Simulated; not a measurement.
# What PBE and MP2 cost for C8H14O2

C8H14O2 (SMILES C=C(C)C(=O)OC(C)(C)C) has 24 atoms, and is taken here as neutral and with spin multiplicity 1. A run at the MP2/def2-SVP level (210 basis functions) finished in 2.9 s, on 8 threads of an Arm Neoverse V1. Every run below took under ten seconds.

Neighbour distances: C–O 1.21 to 1.45 Å, C–C 1.34 to 1.52 Å, C–H 1.09 to 1.10 Å. Single points, run with an electronic-structure code. Settings: def2-SVP (210 functions). Each run used 8 threads of an Arm Neoverse V1.

| Method | Energy (hartree) | Correlation energy (hartree) | Wall time | Notes |
| --- | --- | --- | --- | --- |
| PBE | −462.80836 | – | 1.9 s |  |
| r²SCAN | −463.12573 | – | 3.6 s |  |
| HF | −460.48735 | – | 1.0 s |  |
| B3LYP | −463.39779 | – | 2.4 s |  |
| MP2 | −461.96212 | −1.47475 | 2.9 s | 10 frozen orbitals |

At the same numerical settings on the same kind of machine, r²SCAN took about 1.9 times as long as PBE, B3LYP about 1.3 times and MP2 about 1.6 times.

The MP2 run was launched with `dft run job.yaml --threads 8 --pin off --max-ram 17400MiB --events-out events.jsonl --progress --plain --runs-dir runs`.

Each time is the wall time of a single run on a host shared with other jobs, which makes it rough. The times of the program are those of a development build of December 2026. Unless noted, its times include a search for a lower state from other starts. The results hold for the settings shown, and need not be converged.
